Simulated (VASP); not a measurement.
The cost of calculations on BaCu2As2O8

The system is a crystal of composition BaCu2As2O8. A run at the r²SCAN level (13 atoms, 5×5×5 k mesh) needed 7.6 min in VASP, with 1 MPI rank on an Intel Xeon 6975P-C (Granite Rapids).

Cell: 13 atoms, space group R-3, edges of 5.051, 5.051 and 8.552 Å, angles of 72.8°, 107.2° and 120°, 13.66 Å³ per atom. Single point with forces, stress and fields on a grid, run with VASP 6.6.1. Settings: plane waves to 520 eV with PAW (As, Ba_sv, Cu, O); a 5×5×5 k mesh; no spin polarisation. r²SCAN took 7.6 min with 1 MPI rank on an Intel Xeon 6975P-C (Granite Rapids). Result: no gap, pressure −7.8 GPa, largest force 2.145 eV/Å.

The forces show that the atoms are well away from equilibrium. The time of r²SCAN includes a first step with PBE, which took 2.2 min.

Another cell: 13 atoms, space group R-3, edges of 5.020, 5.020 and 8.510 Å, angles of 72.8°, 107.2° and 120°, 13.43 Å³ per atom. Single point with forces and stress, run with VASP 6.6.1. Settings: plane waves to 520 eV with PAW (As, Ba_sv, Cu, O); a 5×5×5 k mesh; no spin polarisation. PBEsol took 17 min with 1 MPI rank on an Intel Xeon Platinum 8488C (Sapphire Rapids). Result: no gap, pressure 17.6 GPa, largest force 7.372 eV/Å.

The forces show that the atoms are well away from equilibrium. A busy host probably lengthened the run of PBEsol.

Each step of the r²SCAN run was launched with:
    mpirun -np 1 vasp_std > vasp.out

Times are wall-clock times, each measured once on a shared host, where other jobs can slow it. Results belong to these settings; their convergence is not shown here.
